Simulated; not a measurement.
Timings for GeHF2: PBE, CCSD(T) and more

GeHF2 has 4 atoms, and is taken here with a charge of +1 and with spin multiplicity 1. A run at the CCSD(T)/def2-TZVPP level (124 basis functions) finished in 19 s, on 2 threads of an AMD EPYC 7571. Every run below took under a minute.

Neighbour distances: Ge–F 1.69 Å, F–H 0.94 Å. No bond of normal length joins HF and GeF, which come within 2.23 Å. Single points, computed with an electronic-structure code. Settings: def2-TZVPP (124 functions). Each run used 2 threads of an AMD EPYC 7571.

Method     Energy (hartree)  Correlation energy (hartree)  HOMO–LUMO gap (eV)  Wall time  Notes
PBE-D4     −2276.63133       –                             –                   2.8 s
r²SCAN-D4  −2277.03102       –                             –                   6.5 s
B3LYP-D4   −2277.17986       –                             –                   3.6 s
PBE0-D4    −2276.67413       –                             7.45                3.0 s
ωB97M-V    −2276.97033       –                             –                   11 s
CCSD(T)    −2275.43122       −0.74495                      –                   19 s       11 frozen orbitals

On like hardware and at like settings, r²SCAN-D4 took about 2.4 times as long as PBE-D4, ωB97M-V about 3.8 times and CCSD(T) about 6.7 times.

The CCSD(T) run was launched with:
    dft run in.yaml --threads 2 --pin off --events-out ev --progress --plain --max-ram 4352MiB

Times are wall-clock times, each measured once on a host shared with other jobs, which makes it rough. The times of the program are those of a development build of December 2026. Unless noted, its times include a search for a lower state from other starts. The results hold for the settings shown, and need not be converged.
